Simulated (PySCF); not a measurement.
C6H8FO at 2 levels of theory: results, times and hardware

C6H8FO (SMILES CC1(F)C=C([O-])CC1) has 16 atoms, and is taken here with a charge of −1 and with spin multiplicity 1. An NMR calculation at the PBE0/pcSseg-1 level (176 basis functions) took 20 s in PySCF, on 1 thread of an Intel Xeon Platinum 8488C (Sapphire Rapids). Every run below took under a minute.

Neighbour distances: C–F 1.51 Å, C–O 1.25 Å, C–C 1.40 to 1.54 Å, C–H 1.09 to 1.10 Å. NMR calculation, run with PySCF 2.14.0 (with in-house routines). Settings: pcSseg-1 (176 functions); density fitting. PBE0 took 20 s on 1 thread of an Intel Xeon Platinum 8488C (Sapphire Rapids). Result: mean C shielding 102.3 ppm, mean H shielding 29.64 ppm, HOMO–LUMO gap 5.71 eV.

The geometry is the same as above. Single point, computed with PySCF 2.14.0 (with in-house routines). Settings: ma-def2-SVP (184 functions); density fitting. ωB97X-D3(BJ) took 13 s on 1 thread of an Intel Xeon Platinum 8488C (Sapphire Rapids). Result: energy −408.41935 hartree, HOMO–LUMO gap 7.39 eV.

Times are wall-clock times, each measured once on a host shared with other jobs, which makes it rough. The results hold for the settings shown, and need not be converged.
